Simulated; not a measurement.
# FeBr3 at 9 levels of theory: results, times and hardware

FeBr3 has 4 atoms, and is taken here as neutral and with spin multiplicity 4, which need not be its ground state. A run at the CCSD(T)/def2-SVP level (127 basis functions) finished in 4.7 min, on 4 threads of an Arm Neoverse N1, building on an earlier run.

Neighbour distances: Fe–Br 2.24 to 2.25 Å. Single points, computed with an electronic-structure code. Settings: unrestricted; no search from other starts. Each one ran with 4 threads of an Arm Neoverse N1.

| Method | Basis | Energy (hartree) | Correlation energy (hartree) | Wall time | Notes |
| --- | --- | --- | --- | --- | --- |
| PBE-D4 | def2-TZVP (189 functions) | −8984.94268 | – | 17 s | started from an earlier run |
| revPBE-D4 | def2-TZVP (189 functions) | −8985.57534 | – | 15 s | started from an earlier run |
| r²SCAN-D4 | def2-TZVP (189 functions) | −8986.26703 | – | 56 s | started from an earlier run |
| HF | 6-31G (108 functions) | −8978.51406 | – | 13 s |  |
| B3LYP-D4 | 6-31G (108 functions) | −8985.13838 | – | 16 s |  |
| PBE0-D4 | def2-TZVP (189 functions) | −8985.19230 | – | 45 s | started from an earlier run |
| PBE-QIDH | def2-TZVP (189 functions) | −8984.07217 | – | 57 s | 32 frozen orbitals; started from an earlier run |
| MP2 | def2-TZVP (189 functions) | −8981.02036 | −1.23305 | 97 s | 32 frozen orbitals; started from an earlier run |
| CCSD(T) | def2-SVP (127 functions) | −8979.66220 | −0.99207 | 4.7 min | 32 frozen orbitals; started from an earlier run |

With matching settings and hardware, B3LYP-D4/6-31G took about 1.2 times as long as HF/6-31G. No ratio to HF/6-31G is drawn for the other higher levels, since the runs differ in settings. ⟨S²⟩ of the unrestricted determinant reaches 4.75, against 3.75 for a pure spin state.

The CCSD(T)/def2-SVP run was launched with `dft run in.yaml --threads 4 --pin off --events-out ev --progress --plain --max-ram 4787MiB`.

Times are wall-clock times, each measured once on a shared host, where other jobs can slow it. The times of the program are those of a development build of December 2026. The results hold for the settings shown, and need not be converged.
